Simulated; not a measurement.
# CClGeO at 2 levels of theory: results, times and hardware

CClGeO (SMILES [O]=[Ge]=[C+]Cl) has 4 atoms, and is taken here with a charge of +1 and with spin multiplicity 1. A run at the r²SCAN-D4/def2-SVP level (78 basis functions) finished in 3.6 s, on 1 thread of an Arm Neoverse N1. Every run below took under ten seconds.

Neighbour distances: Ge–O 1.57 Å, Ge–C 2.29 Å, C–Cl 1.51 Å. Single points, run with an electronic-structure code. Each one ran with 1 thread of an Arm Neoverse N1.

| Method | Basis | Energy (hartree) | HOMO–LUMO gap (eV) | Wall time | Notes |
| --- | --- | --- | --- | --- | --- |
| r²SCAN-D4 | def2-SVP (78 functions) | −2649.45405 | 1.45 | 3.6 s | no search from other starts |
| HF | STO-3G (37 functions) | −2617.10154 | – | 0.61 s |  |

No cost ratio is given, since the runs differ in settings.

The r²SCAN-D4/def2-SVP run was launched with `dft run input.yaml --threads 1 --pin off --max-ram 2610MiB --events-out events.jsonl --progress --plain --runs-dir runs`.

Times are wall-clock times, each measured once on a shared host, where other jobs can slow it. The times of the program are those of a development build of December 2026. Unless noted, its times include a search for a lower state from other starts. Results belong to these settings; their convergence is not shown here.
